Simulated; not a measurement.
# CCuFS at 2 levels of theory: results, times and hardware

CCuFS (SMILES F[C-]=[S][Cu]) has 4 atoms, and is taken here with a charge of −1 and with spin multiplicity 2. A run at the r²SCAN-D4/def2-SVPD level (104 basis functions) finished in 4.8 s, on 2 threads of an Arm Neoverse V1.

Neighbour distances: Cu–S 2.15 Å, C–S 1.79 Å, C–F 1.45 Å. Single points, computed with an electronic-structure code. Settings: unrestricted. Each run used 2 threads of an Arm Neoverse V1.

| Method | Basis | Energy (hartree) | Wall time | Notes |
| --- | --- | --- | --- | --- |
| r²SCAN-D4 | def2-SVPD (104 functions) | −2176.07884 | 4.8 s | no search from other starts |
| HF | STO-3G (37 functions) | −2148.96629 | 12 s |  |

No ratio is drawn from the two times, since the runs differ in settings. ⟨S²⟩ of the unrestricted determinant reaches 3.20, against 0.75 for a pure spin state.

The r²SCAN-D4/def2-SVPD run was launched with `dft run input.yaml --threads 2 --pin off --max-ram 4350MiB --events-out events.jsonl --progress --plain --runs-dir runs`.

Times are wall-clock times, each measured once on a shared host, where other jobs can slow it. The times of the program are those of a development build of December 2026. Unless noted, its times include a search for a lower state from other starts. The results hold for the settings shown, and need not be converged.
